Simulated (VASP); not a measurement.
# How long does r²SCAN take for Be3F2?

The system is a crystal of composition Be3F2. A run at the r²SCAN level (5 atoms, 14×14×6 k mesh) needed 18 min in VASP, with 1 MPI rank on an Intel Xeon (Emerald Rapids).

Cell: 5 atoms, space group C2/m, edges of 2.504, 2.504 and 9.046 Å, angles of 89.9°, 89.9° and 60.8°, 9.90 Å³ per atom. Single points with forces and stress, computed with VASP 6.6.1. Settings: a 14×14×6 k mesh; no spin polarisation.
- PBE (plane waves to 600 eV with PAW (Be, F)): 3.5 min with 1 MPI rank on an AMD EPYC (Zen 5); no gap, pressure 0.0 GPa, largest force 0.019 eV/Å
- r²SCAN (plane waves to 660 eV with PAW (Be, F); also fields on a grid): 18 min with 1 MPI rank on an Intel Xeon (Emerald Rapids); no gap, pressure −2.2 GPa, largest force 0.266 eV/Å

No cost ratio is given, since the runs differ in hardware and settings. The time of r²SCAN includes a first step with PBE, which took 4.1 min.

Each step of the r²SCAN run was launched with `mpirun -np 1 vasp_std > vasp.out`.

Each time is the wall time of a single run on a shared host, where other jobs can slow it. Results belong to these settings; their convergence is not shown here.
